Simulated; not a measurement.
# GaSiH5O3: results and run times by method

GaSiH5O3 has 10 atoms, and is taken here as neutral and with spin multiplicity 1. A run at the CCSD(T)/def2-SVP level (117 basis functions) needed 9.0 s, on 2 threads of an Intel Xeon 6975P-C (Granite Rapids). Every run below took under ten seconds.

Neighbour distances include: Ga–Si 2.74 Å, Ga–O 1.88 to 2.17 Å, Si–O 1.62 to 1.73 Å, Ga–H 1.56 to 1.57 Å. Single points, run with an electronic-structure code. Each one ran with 2 threads of an Intel Xeon 6975P-C (Granite Rapids).

| Method | Basis | Energy (hartree) | Correlation energy (hartree) | HOMO–LUMO gap (eV) | Dipole (D) | Wall time | Notes |
| --- | --- | --- | --- | --- | --- | --- | --- |
| PBE0 | def2-SVPD (171 functions) | −2442.08117 | – | 7.46 | 2.56 | 4.2 s | also forces |
| MP2 | def2-TZVPP (253 functions) | −2441.05903 | −1.07133 | – | – | 4.5 s | 17 frozen orbitals |
| CCSD(T) | def2-SVP (117 functions) | −2440.24522 | −0.91157 | – | – | 9.0 s | 17 frozen orbitals |

No ratio to PBE0/def2-SVPD is drawn for MP2/def2-TZVPP or CCSD(T)/def2-SVP, since the runs differ in settings.

Another geometry was used too. Neighbour distances include: Ga–Si 2.68 Å, Ga–O 1.88 to 2.14 Å, Si–O 1.59 to 1.72 Å, Ga–H 1.54 Å. Single point, computed with an electronic-structure code. Settings: def2-SVP (117 functions); no search from other starts. r²SCAN-D4 took 1.2 s on 2 threads of an Intel Xeon 6975P-C (Granite Rapids). Result: energy −2442.52772 hartree, HOMO–LUMO gap 6.45 eV.

The CCSD(T)/def2-SVP run was launched with `dft run input.yaml --threads 2 --pin off --max-ram 5220MiB --events-out events.jsonl --progress --plain --runs-dir runs`.

Times are wall-clock times, each measured once on a host shared with other jobs, which makes it rough. The times of the program are those of a development build of December 2026. Unless noted, its times include a search for a lower state from other starts. Results belong to these settings; their convergence is not shown here.
